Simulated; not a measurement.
# BaIn3: results and run times by method

The system is a crystal of composition BaIn3. A run at the r²SCAN level (4 atoms, 10×10×6 k mesh) needed 44 s, on 1 thread of an Intel Xeon Platinum 8259CL (Cascade Lake). Every run below took under five minutes.

Cell: 4 atoms, space group P4/mmm, edges of 4.010, 4.010 and 7.916 Å, angles of 90°, 31.83 Å³ per atom. Single points with forces and stress, run with an electronic-structure code. Settings: a 10×10×6 k mesh; no spin polarisation. Each run used 1 thread of an Intel Xeon Platinum 8259CL (Cascade Lake).
- PBE (plane waves to 420 eV with PAW; also bands on a path, DOS, Bader charges, populations and fields on a grid): 1.7 min; no gap, pressure 0.0 GPa, largest force 0.000 eV/Å
- r²SCAN (plane waves to 500 eV with PAW): 44 s; no gap, pressure −1.0 GPa, largest force 0.231 eV/Å

No ratio is drawn from the two times, since the runs differ in settings.

The r²SCAN run was launched with `dft run input.yaml --threads 1 --pin off --max-ram 2560MiB --backend cpu --events-out ev --progress --plain --runs-dir out`.

Times are wall-clock times, each measured once on a host shared with other jobs, which makes it rough. The times of the program are those of a development build of December 2026. The results hold for the settings shown, and need not be converged.
